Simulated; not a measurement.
# CaBr2: results and run times by method

The system is a crystal of composition CaBr2. A run at the r²SCAN level (9 atoms, 6×6×4 k mesh) needed 86 s, on 4 threads of an Arm Neoverse V1.

Cell: 9 atoms, space group P-31m, edges of 7.302, 7.302 and 6.508 Å, angles of 90°, 90° and 120°, 33.39 Å³ per atom. Single points with forces and stress, run with an electronic-structure code. Settings: no spin polarisation.
- LDA (plane waves to 420 eV with PAW; 6×6×4 mesh; also bands on a path, DOS, Bader charges, populations and fields on a grid): 3.6 min on 1 thread of an Arm Neoverse V1; gap 4.11 eV, pressure −3.0 GPa, largest force 0.094 eV/Å
- PBE (plane waves to 420 eV with PAW; 3×3×4 mesh): 2.6 s on 4 threads of an Arm Neoverse V1; gap 4.51 eV, pressure 0.0 GPa, largest force 0.004 eV/Å
- r²SCAN (plane waves to 500 eV with PAW; 6×6×4 mesh; also bands on a path, DOS, Bader charges, populations and fields on a grid): 86 s on 4 threads of an Arm Neoverse V1; gap 5.08 eV, pressure −0.7 GPa, largest force 0.016 eV/Å

No ratio to PBE is drawn for r²SCAN, since the runs differ in settings.

The r²SCAN run was launched with `dft run input.yaml --threads 4 --pin off --max-ram 8192MiB --backend cpu --events-out ev --progress --plain --runs-dir out`.

Each time is the wall time of a single run on a shared host, where other jobs can slow it. The times of the program are those of a development build of December 2026. Gaps are read on the k mesh, which can miss the band edges. Results belong to these settings; their convergence is not shown here.
